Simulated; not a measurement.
# The cost of calculations on CH8ClNSi2

CH8ClNSi2 (SMILES [SiH3]NC[SiH2]Cl) has 13 atoms, and is taken here as neutral and with spin multiplicity 1. A run at the CCSD(T)/def2-TZVPP level (300 basis functions) took 5.8 min, on 4 threads of an Arm Neoverse V1. Every run below took under ten minutes.

Neighbour distances include: Si–Cl 2.06 Å, Si–N 1.72 Å, Si–C 1.88 Å, C–N 1.46 Å. Single points, run with an electronic-structure code. Each one ran with 4 threads of an Arm Neoverse V1.

| Method | Basis | Energy (hartree) | Correlation energy (hartree) | HOMO–LUMO gap (eV) | Dipole (D) | Wall time | Notes |
| --- | --- | --- | --- | --- | --- | --- | --- |
| LDA | def2-TZVPP (300 functions) | −1132.30938 | – | 4.60 | – | 1.9 s |  |
| revPBE-D4 | def2-TZVPP (300 functions) | −1136.77612 | – | 4.81 | – | 3.1 s |  |
| B97M-V | def2-TZVPP (300 functions) | −1136.70999 | – | 5.32 | – | 14 s |  |
| r²SCAN-D4 | def2-TZVPP (300 functions) | −1136.84699 | – | 5.40 | 1.47 | 7.5 s | also forces |
| BHLYP-D4 | def2-TZVPP (300 functions) | −1136.94541 | – | 8.98 | – | 5.5 s |  |
| HSE06-D4 | def2-TZVPP (300 functions) | −1136.45517 | – | 6.12 | – | 6.0 s |  |
| PBE0-D4 | def2-TZVPP (300 functions) | −1136.48258 | – | 6.89 | – | 5.5 s |  |
| PBE-QIDH | def2-TZVPP (300 functions) | −1136.21075 | – | – | – | 9.0 s | 17 frozen orbitals |
| MP2 | def2-QZVPP (564 functions) | −1135.40629 | −0.89003 | – | – | 36 s | 17 frozen orbitals |
| RPA@PBE | def2-TZVPP (300 functions) | −1135.85026 | −1.43691 | – | – | 8.0 s | 17 frozen orbitals |
| CCSD(T) | def2-TZVPP (300 functions) | −1135.40815 | −0.92784 | – | – | 5.8 min | 17 frozen orbitals |

With matching settings and hardware, PBE-QIDH/def2-TZVPP took about 4.6 times as long as LDA/def2-TZVPP, RPA@PBE/def2-TZVPP about 4.1 times and CCSD(T)/def2-TZVPP about 180 times. No ratio to LDA/def2-TZVPP is drawn for r²SCAN-D4/def2-TZVPP or MP2/def2-QZVPP, since the runs differ in settings.

The CCSD(T)/def2-TZVPP run was launched with `dft run in.yaml --threads 4 --pin off --events-out ev --progress --plain --max-ram 10444MiB`.

Times are wall-clock times, each measured once on a host shared with other jobs, which makes it rough. The program was a development build of December 2026, and later builds may differ in speed. Unless noted, its times include a search for a lower state from other starts. The results hold for the settings shown, and need not be converged.
